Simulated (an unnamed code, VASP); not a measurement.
Cs8Sn9Br24: results and run times by method

The system is a supercell of composition Cs8Sn9Br24. A run at the r²SCAN level (41 atoms, 1×1×1 shifted k mesh) needed 13 s in the unnamed code, on one NVIDIA GB300 GPU and 8 threads of an Arm Neoverse V2.

Cell: 41 atoms, edges of 11.500 Å, angles of 90°, 37.09 Å³ per atom. Single point with forces, populations and analysis of states, computed with the unnamed code. Settings: plane waves to 500 eV with PAW; a 1×1×1 shifted k mesh; spin-polarised; symmetry off. r²SCAN took 13 s on one NVIDIA GB300 GPU and 8 threads of an Arm Neoverse V2. Result: gap 1.15 eV, largest force 0.131 eV/Å.

Starting cell: 41 atoms, edges of 11.500 Å, angles of 90°, 37.09 Å³ per atom. Its atoms' positions may differ from those above. Relaxation of the atoms, computed with VASP 6.6.1. Settings: plane waves to 450 eV with PAW (Br, Cs_sv, Sn_d); a 1×1×1 shifted k mesh; no spin polarisation; symmetry off; PBEsol. Result: gap 1.57 eV.

The r²SCAN run was launched with:
    dft run in.yaml --threads 8 --pin off --max-ram 118750MiB --runs-dir r --events-out ev --progress --plain --backend cuda --devices 0,

Times are wall-clock times, each measured once on a host shared with other jobs, which makes it rough. Other jobs may have used the GPU too. The times of the unnamed code are those of a development build of December 2026. With spin, its times can include a search for a lower state. Gaps lie between the cell's highest filled and lowest empty level on the k mesh. Some runs may not have reached the lowest state. Results belong to these settings; their convergence is not shown here.
